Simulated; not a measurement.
# Timings for B4P3: PBE, CCSD(T) and more

B4P3 has 7 atoms, and is taken here as neutral and with spin multiplicity 2. A run at the CCSD(T)/def2-SVP level (110 basis functions) finished in 6.5 s, on 4 threads of an AMD EPYC 9R45 (Zen 5), building on an earlier run.

Neighbour distances: B–P 1.76 to 1.92 Å, B–B 1.60 to 1.84 Å. Single points, computed with an electronic-structure code. Settings: unrestricted; no search from other starts. Hardware for each run: 4 threads of an AMD EPYC 9R45 (Zen 5).

| Method | Basis | Energy (hartree) | Correlation energy (hartree) | Dipole (D) | Wall time | Notes |
| --- | --- | --- | --- | --- | --- | --- |
| PBE-D4 | def2-TZVP (235 functions) | −1122.88147 | – | – | 1.6 s | started from an earlier run |
| revPBE-D4 | def2-TZVP (235 functions) | −1123.30903 | – | – | 1.6 s | started from an earlier run |
| r²SCAN-D4 | def2-TZVP (235 functions) | −1123.35172 | – | – | 3.6 s | started from an earlier run |
| HF | 6-31G (75 functions) | −1120.67416 | – | – | 0.35 s |  |
| B3LYP-D4 | 6-31G (75 functions) | −1123.31947 | – | – | 0.65 s |  |
| CAM-B3LYP-D4 | def2-TZVP (235 functions) | −1123.40835 | – | – | 3.9 s | started from an earlier run |
| PBE0-D4 | def2-TZVP (235 functions) | −1122.97136 | – | 0.48 | 3.9 s | started from an earlier run; also forces |
| PBE-QIDH | def2-TZVP (235 functions) | −1122.66651 | – | – | 4.8 s | 19 frozen orbitals; started from an earlier run |
| MP2 | def2-TZVP (235 functions) | −1121.71684 | −0.78013 | – | 2.5 s | 19 frozen orbitals; started from an earlier run |
| RPA@PBE | def2-TZVP (235 functions) | −1122.16804 | −1.30510 | – | 2.8 s | 19 frozen orbitals; started from an earlier run |
| CCSD(T) | def2-SVP (110 functions) | −1121.21972 | −0.73431 | – | 6.5 s | 19 frozen orbitals; started from an earlier run |

No ratio to PBE-D4/def2-TZVP is drawn for the higher levels, because of different settings or a start from an earlier run. ⟨S²⟩ of the unrestricted determinant reaches 1.02, against 0.75 for a pure spin state.

The CCSD(T)/def2-SVP run was launched with `dft run in.yaml --threads 4 --pin off --events-out ev --progress --plain --max-ram 4787MiB`.

Times are wall-clock times, each measured once on a shared host, where other jobs can slow it. The program was a development build of December 2026, and later builds may differ in speed. Results belong to these settings; their convergence is not shown here.
